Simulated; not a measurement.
# Li8Ba7F24: results and run times by method

The system is a supercell of composition Li8Ba7F24 with a charge of −2 per cell. A run at the HSE06 level (39 atoms, 1×1×1 shifted k mesh) took 5.7 s, on one NVIDIA GB200 GPU and 8 threads of an Arm Neoverse V2.

Cell: 39 atoms, edges of 7.917 Å, angles of 90°, 12.72 Å³ per atom. Single point with forces, populations and analysis of states, run with an electronic-structure code. Settings: plane waves to 420 eV with PAW; a 1×1×1 shifted k mesh; no spin polarisation; symmetry off. HSE06 took 5.7 s on one NVIDIA GB200 GPU and 8 threads of an Arm Neoverse V2. Result: gap 9.74 eV, largest force 0.067 eV/Å.

Starting cell: 39 atoms, edges of 7.917 Å, angles of 90°, 12.72 Å³ per atom. Its atoms' positions may differ from those above. Relaxation of the atoms, computed with an electronic-structure code. Further output: populations. Settings: plane waves to 420 eV with PAW; a 1×1×1 shifted k mesh; no spin polarisation; symmetry off. PBEsol took 2.6 s on one NVIDIA GB200 GPU and 8 threads of an Arm Neoverse V2. Result: gap 7.55 eV.

The HSE06 run was launched with `dft run in.yaml --threads 8 --pin off --max-ram 118750MiB --runs-dir r --events-out ev --progress --plain --backend cuda --devices 0, --max-vram 170GiB`.

Each time is the wall time of a single run on a shared host, where other jobs can slow it. Other jobs may have used the GPU too. The program was a development build of December 2026, and later builds may differ in speed. Gaps lie between the cell's highest filled and lowest empty level on the k mesh. The 1×1×1 mesh is coarse, and a denser one would cost more. The results hold for the settings shown, and need not be converged.
